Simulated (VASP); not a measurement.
# The cost of calculations on BaAlGe

The system is a crystal of composition BaAlGe. A relaxation of cell and atoms at the r²SCAN level (3 atoms, 12×12×8 k mesh) needed 18 min in VASP, with 1 MPI rank on an Intel Xeon.

Starting cell: 3 atoms, space group P-6m2, edges of 4.353, 4.353 and 5.228 Å, angles of 90°, 90° and 120°, 28.59 Å³ per atom. Relaxations of cell and atoms, run with VASP 6.6.1. Settings: plane waves to 600 eV with PAW (Al, Ba_sv, Ge_d); a 12×12×8 k mesh; no spin polarisation.

| Method | Relaxed volume (Å³/atom) | Gap (eV) | Wall time | Hardware |
| --- | --- | --- | --- | --- |
| LDA | 26.85 | none | 11 min | 1 MPI rank, Intel Xeon Platinum 8488C (Sapphire Rapids) |
| r²SCAN | 28.60 | none | 18 min | 1 MPI rank, Intel Xeon |

No ratio is drawn from the two times, since the runs differ in hardware. The cell relaxes to 28.60 Å³ per atom with r²SCAN, against 26.85 with LDA. The time of r²SCAN includes a first step with PBE, which took 2.0 min.

Each step of the r²SCAN run was launched with `mpirun -np 1 vasp_std > vasp.out`.

Each time is the wall time of a single run on a host shared with other jobs, which makes it rough. The results hold for the settings shown, and need not be converged.
